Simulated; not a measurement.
# What HF and r²SCAN cost for C3H7BCa

C3H7BCa has 12 atoms, and is taken here as neutral and with spin multiplicity 1. A run at the r²SCAN-D4/def2-SVP level (115 basis functions) finished in 3.3 s, on 2 threads of an Arm Neoverse V1. Every run below took under ten seconds.

Neighbour distances include: Ca–C 2.67 Å, Ca–B 2.26 Å, C–C 1.35 to 1.52 Å, B–C 1.56 Å. Single points, computed with an electronic-structure code. Hardware for each run: 2 threads of an Arm Neoverse V1.

| Method | Basis | Energy (hartree) | Wall time | Notes |
| --- | --- | --- | --- | --- |
| r²SCAN-D4 | def2-SVP (115 functions) | −820.56817 | 3.3 s | no search from other starts |
| HF | STO-3G (40 functions) | −810.52430 | 0.22 s |  |

No ratio is drawn from the two times, since the runs differ in settings.

The r²SCAN-D4/def2-SVP run was launched with `dft run input.yaml --threads 2 --pin off --max-ram 4350MiB --events-out events.jsonl --progress --plain --runs-dir runs`.

Times are wall-clock times, each measured once on a shared host, where other jobs can slow it. The program was a development build of December 2026, and later builds may differ in speed. Unless noted, its times include a search for a lower state from other starts. Results belong to these settings; their convergence is not shown here.
